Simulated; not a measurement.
# Timings for BGeH2ClF: r²SCAN, CCSD(T) and more

BGeH2ClF has 6 atoms, and is taken here with a charge of +1 and with spin multiplicity 1. A run at the CCSD(T)/def2-TZVP level (159 basis functions) took 32 s, on 2 threads of an Intel Xeon Platinum 8259CL (Cascade Lake). Every run below took under a minute.

Neighbour distances include: Ge–Cl 2.66 Å, B–Cl 1.78 Å, B–F 1.34 Å, Ge–H 1.59 Å. Single points, computed with an electronic-structure code. Each one ran with 2 threads of an Intel Xeon Platinum 8259CL (Cascade Lake).
- PBE0 (def2-TZVPD, 195 functions; also forces): 6.3 s; energy −2662.38603 hartree, HOMO–LUMO gap 5.02 eV
- CCSD(T) (def2-TZVP, 159 functions; 16 frozen orbitals): 32 s; energy −2660.81764 hartree, correlation energy −0.79841 hartree

No cost ratio is given, since the runs differ in settings.

Another geometry was used too. Neighbour distances include: Ge–Cl 2.46 Å, B–Cl 1.71 Å, B–F 1.33 Å, Ge–H 1.62 Å. Single point, computed with an electronic-structure code. Settings: def2-SVP (88 functions); no search from other starts. r²SCAN-D4 took 1.6 s on 2 threads of an Intel Xeon Platinum 8259CL (Cascade Lake). Result: energy −2662.25706 hartree, HOMO–LUMO gap 3.26 eV.

The CCSD(T)/def2-TZVP run was launched with `dft run input.yaml --threads 2 --pin off --max-ram 4350MiB --events-out events.jsonl --progress --plain --runs-dir runs`.

Each time is the wall time of a single run on a shared host, where other jobs can slow it. The times of the program are those of a development build of December 2026. Unless noted, its times include a search for a lower state from other starts. Results belong to these settings; their convergence is not shown here.
